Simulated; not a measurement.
SnSiNH2F at 2 levels of theory: results, times and hardware

SnSiNH2F (SMILES [F][Sn][N]=[SiH2]) has 6 atoms, and is taken here as neutral and with spin multiplicity 1. A run at the r²SCAN-D4/def2-SVP level (82 basis functions) needed 1.3 s, on 2 threads of an AMD EPYC 7R43 (Zen 3). Every run below took under ten seconds.

Neighbour distances: Sn–F 2.10 Å, Sn–N 2.04 Å, Si–N 1.62 Å, Si–H 1.46 Å. Single points, run with an electronic-structure code. Each one ran with 2 threads of an AMD EPYC 7R43 (Zen 3).

Method     Basis                    Energy (hartree)  HOMO–LUMO gap (eV)  Wall time  Notes
r²SCAN-D4  def2-SVP (82 functions)  −659.36275        3.60                1.3 s      no search from other starts; core potential
HF         STO-3G (48 functions)    −6401.72722       –                   0.42 s

No cost ratio is given, since the runs differ in settings.

The r²SCAN-D4/def2-SVP run was launched with:
    dft run input.yaml --threads 2 --pin off --max-ram 4350MiB --events-out events.jsonl --progress --plain --runs-dir runs

Each time is the wall time of a single run on a host shared with other jobs, which makes it rough. The times of the program are those of a development build of December 2026. Unless noted, its times include a search for a lower state from other starts. Results belong to these settings; their convergence is not shown here.
